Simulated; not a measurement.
# How long does MP2 take for C9H12?

C9H12 (SMILES CC(C)c1ccccc1) has 21 atoms, and is taken here as neutral and with spin multiplicity 1. A run at the MP2/cc-pVTZ level (429 basis functions) needed 44 s, on 4 threads of an Intel Xeon at 2.5 GHz (Skylake/Cascade Lake). Every run below took under a minute.

Neighbour distances: C–C 1.39 to 1.53 Å, C–H 1.08 to 1.09 Å. Single points, computed with an electronic-structure code. Each run used 4 threads of an Intel Xeon at 2.5 GHz (Skylake/Cascade Lake).

| Method | Basis | Energy (hartree) | Dipole (D) | Wall time | Notes |
| --- | --- | --- | --- | --- | --- |
| PBE-D4 | def2-TZVPP | −349.85727 | 0.38 | 17 s | also forces |
| r²SCAN-D4 | def2-TZVPP | −350.10941 | 0.40 | 27 s | also forces |
| B3LYP-D4 | def2-TZVPP | −350.36190 | 0.37 | 32 s | also forces |
| PBE0-D4 | def2-TZVPP | −349.90467 | 0.38 | 28 s | also forces |
| ωB97M-V | def2-TZVPP | −350.14926 | 0.35 | 59 s | also forces |
| B2PLYP | def2-TZVPP | −349.99277 | – | 51 s |  |
| MP2 | cc-pVTZ (429 functions) | −349.40344 | – | 44 s |  |

On like hardware and at like settings, r²SCAN-D4/def2-TZVPP took about 1.6 times as long as PBE-D4/def2-TZVPP, and ωB97M-V/def2-TZVPP about 3.5 times. No ratio to PBE-D4/def2-TZVPP is drawn for B2PLYP/def2-TZVPP or MP2/cc-pVTZ, since the runs differ in settings.

The MP2/cc-pVTZ run was launched with `dft run input.yaml --threads 4 --pin off --max-ram 11264MiB --backend cpu --events-out ev --progress --plain --runs-dir out`.

Times are wall-clock times, each measured once on a shared host, where other jobs can slow it. The program was a development build of December 2026, and later builds may differ in speed. Unless noted, its times include a search for a lower state from other starts. Results belong to these settings; their convergence is not shown here.
